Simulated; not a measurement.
C4H10Cl2Zr at 3 levels of theory: results, times and hardware

C4H10Cl2Zr has 17 atoms, and is taken here with a charge of +1 and with spin multiplicity 2. A run at the PBE0-D4/def2-TZVP level (298 basis functions) finished in 39 s, on 4 threads of an Arm Neoverse V1. Every run below took under a minute.

Neighbour distances: Zr–Cl 2.36 Å, Zr–C 2.20 Å, C–C 1.53 Å, C–H 1.11 to 1.12 Å. Single points, run with an electronic-structure code. Settings: def2-TZVP (298 functions); unrestricted; no search from other starts; core potential. Hardware for each run: 4 threads of an Arm Neoverse V1.

Method     Energy (hartree)  Wall time  Notes
PBE-D4     −1125.24390       9.5 s      started from an earlier run
revPBE-D4  −1125.68266       9.5 s      started from an earlier run
PBE0-D4    −1125.30265       39 s

No ratio to PBE-D4 is drawn for PBE0-D4, since the runs differ in settings.

The PBE0-D4 run was launched with:
    dft run in.yaml --threads 4 --pin off --events-out ev --progress --plain --max-ram 4787MiB

Times are wall-clock times, each measured once on a host shared with other jobs, which makes it rough. The times of the program are those of a development build of December 2026. Results belong to these settings; their convergence is not shown here.
